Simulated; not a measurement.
# How long does r²SCAN take for CsLiCl2?

The system is a crystal of composition CsLiCl2. A relaxation of cell and atoms at the r²SCAN+rVV10 level (8 atoms, 4×4×4 k mesh) took 76 s, on 2 threads of an AMD EPYC 7R13 (Zen 3).

Starting cell: 8 atoms, space group I-42d, edges of 6.675 Å, angles of 112.7°, 112.7° and 103.2°, 28.37 Å³ per atom. Relaxation of cell and atoms, computed with an electronic-structure code. Settings: plane waves to 500 eV with PAW; a 4×4×4 k mesh; no spin polarisation. r²SCAN+rVV10 took 76 s on 2 threads of an AMD EPYC 7R13 (Zen 3). Result: relaxed volume 28.33 Å³/atom, gap 5.78 eV.

Starting cell: 16 atoms, space group P1, edges of 6.791, 13.141 and 6.614 Å, angles of 112.7°, 113.9° and 102.6°, 27.86 Å³ per atom. Relaxation of cell and atoms, run with an electronic-structure code. Settings: plane waves to 420 eV with PAW; a 4×4×4 k mesh; no spin polarisation. PBEsol took 73 s on one NVIDIA H100 GPU and 2 threads of an AMD EPYC 7R13 (Zen 3). Result: relaxed volume 28.39 Å³/atom, gap 5.02 eV.

The r²SCAN+rVV10 run was launched with `dft run input.yaml --threads 2 --pin off --max-ram 20275MiB --backend cpu --events-out ev --progress --plain --runs-dir out`.

Times are wall-clock times, each measured once on a shared host, where other jobs can slow it. Other jobs may have used the GPU too. The program was a development build of December 2026, and later builds may differ in speed. Gaps are read on the k mesh, which can miss the band edges. The results hold for the settings shown, and need not be converged.
